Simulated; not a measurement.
# BNH6O3 at 11 levels of theory: results, times and hardware

BNH6O3 (SMILES [NH3+][B-](O)(O)O) has 11 atoms, and is taken here as neutral and with spin multiplicity 1. A run at the CCSD(T)/def2-TZVPP level (239 basis functions) needed 2.3 min, on 4 threads of an Arm Neoverse V1.

Neighbour distances: B–O 1.43 Å, B–N 1.72 Å, O–H 0.96 Å, N–H 1.01 Å. Single points, computed with an electronic-structure code. Each one ran with 4 threads of an Arm Neoverse V1.

| Method | Basis | Energy (hartree) | Correlation energy (hartree) | HOMO–LUMO gap (eV) | Dipole (D) | Wall time | Notes |
| --- | --- | --- | --- | --- | --- | --- | --- |
| LDA | def2-TZVPP (239 functions) | −306.83209 | – | 5.71 | – | 1.0 s |  |
| BLYP-D4 | def2-TZVPP (239 functions) | −309.12948 | – | 5.48 | – | 1.6 s |  |
| B97M-V | def2-TZVPP (239 functions) | −309.12143 | – | 6.31 | – | 6.5 s |  |
| r²SCAN-D4 | def2-TZVPP (239 functions) | −309.03618 | – | 6.75 | 3.15 | 3.4 s | also forces |
| HSE06-D4 | def2-TZVPP (239 functions) | −308.84161 | – | 7.36 | – | 2.3 s |  |
| PBE0-D4 | def2-TZVPP (239 functions) | −308.85675 | – | 8.14 | – | 2.6 s |  |
| r²SCANh-D4 | def2-TZVPP (239 functions) | −309.01960 | – | 7.63 | – | 3.6 s |  |
| PBE-QIDH | def2-TZVPP (239 functions) | −308.81759 | – | – | – | 4.4 s | 5 frozen orbitals |
| MP2 | def2-QZVPP (465 functions) | −308.68321 | −1.14670 | – | – | 19 s | 5 frozen orbitals |
| RPA@PBE | def2-TZVPP (239 functions) | −309.10938 | −1.64025 | – | – | 4.7 s | 5 frozen orbitals |
| CCSD(T) | def2-TZVPP (239 functions) | −308.64336 | −1.12134 | – | – | 2.3 min | 5 frozen orbitals |

At the same numerical settings on the same kind of machine, PBE-QIDH/def2-TZVPP took about 4.4 times as long as LDA/def2-TZVPP, RPA@PBE/def2-TZVPP about 4.7 times and CCSD(T)/def2-TZVPP about 140 times. No ratio to LDA/def2-TZVPP is drawn for r²SCAN-D4/def2-TZVPP or MP2/def2-QZVPP, since the runs differ in settings.

The CCSD(T)/def2-TZVPP run was launched with `dft run in.yaml --threads 4 --pin off --events-out ev --progress --plain --max-ram 10444MiB`.

Times are wall-clock times, each measured once on a shared host, where other jobs can slow it. The times of the program are those of a development build of December 2026. Unless noted, its times include a search for a lower state from other starts. Results belong to these settings; their convergence is not shown here.
